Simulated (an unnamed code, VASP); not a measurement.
Ga8As7P at 2 levels of theory: results, times and hardware

The system is a periodic cell of composition Ga8As7P. A run at the r²SCAN level (64 atoms, 1×1×1 shifted k mesh) needed 11 min in VASP, with 4 MPI ranks on an Intel Xeon 6975P-C (Granite Rapids).

Cell: 64 atoms, space group Cm, edges of 11.261 Å, angles of 90°, 22.31 Å³ per atom. Single points with forces and stress, run with VASP 6.6.1. Settings: a 1×1×1 shifted k mesh; no spin polarisation; symmetry off.

Method  Basis                      Gap (eV)  Pressure (GPa)  Largest force (eV/Å)  Wall time  Hardware
PBEsol  PAW (As, Ga_d, P), 500 eV  1.34      0.1             0.035                 10 min     1 MPI rank, AMD EPYC 9R45 (Zen 5)
r²SCAN  PAW (As, Ga_d, P), 550 eV  1.79      0.4             0.032                 11 min     4 MPI ranks, Intel Xeon 6975P-C (Granite Rapids)

No ratio is drawn from the two times, since the runs differ in hardware and settings. The time of r²SCAN includes a first step with PBE, which took 3.4 min.

The cell is the same as above. Single point with forces, populations and analysis of states, run with the unnamed code. Settings: plane waves to 500 eV with PAW; a 1×1×1 shifted k mesh; no spin polarisation; symmetry off. r²SCAN result: gap 1.81 eV, largest force 0.037 eV/Å.

Each step of the r²SCAN (VASP) run was launched with:
    mpirun -np 4 vasp_std > vasp.out

Times are wall-clock times, each measured once on a host shared with other jobs, which makes it rough. Gaps are read on the k mesh, which can miss the band edges. Results belong to these settings; their convergence is not shown here.
